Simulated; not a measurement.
# Hf3H12O12 at 3 levels of theory: results, times and hardware

Hf3H12O12 has 27 atoms, and is taken here with a charge of −1 and with spin multiplicity 2. A run at the PBE0-D4/def2-TZVP level (564 basis functions) took 9.0 s, on one NVIDIA H100 GPU and 2 threads of an AMD EPYC 7R13 (Zen 3). Every run below took under a minute.

Neighbour distances: Hf–Hf 3.43 to 3.81 Å, Hf–O 1.94 to 2.20 Å, O–H 0.97 to 1.02 Å. No bond of normal length joins Hf3H10O11 and H2O, which come within 1.60 Å. Single points, run with an electronic-structure code. Settings: def2-TZVP (564 functions); unrestricted; no search from other starts; density fitting; core potential. Hardware for each run: one NVIDIA H100 GPU and 2 threads of an AMD EPYC 7R13 (Zen 3).
- PBE-D4 (started from an earlier run): 7.5 s; energy −1054.41811 hartree
- LC-ωPBE (started from an earlier run): 14 s; energy −1054.79339 hartree
- PBE0-D4: 9.0 s; energy −1054.28009 hartree

No ratio to PBE-D4 is drawn for LC-ωPBE or PBE0-D4, because of different settings or a start from an earlier run. The highest filled level lies above zero in at least one run, where the extra charge is then held only by the finite basis. A busy host probably lengthened the runs of PBE-D4 and LC-ωPBE.

The PBE0-D4 run was launched with `dft run in.yaml --threads 2 --pin off --events-out ev --progress --plain --max-ram 22528MiB --backend cuda --devices 0, --max-vram 18GiB`.

Times are wall-clock times, each measured once on a shared host, where other jobs can slow it. Other jobs may have used the GPU too. The program was a development build of December 2026, and later builds may differ in speed. The results hold for the settings shown, and need not be converged.
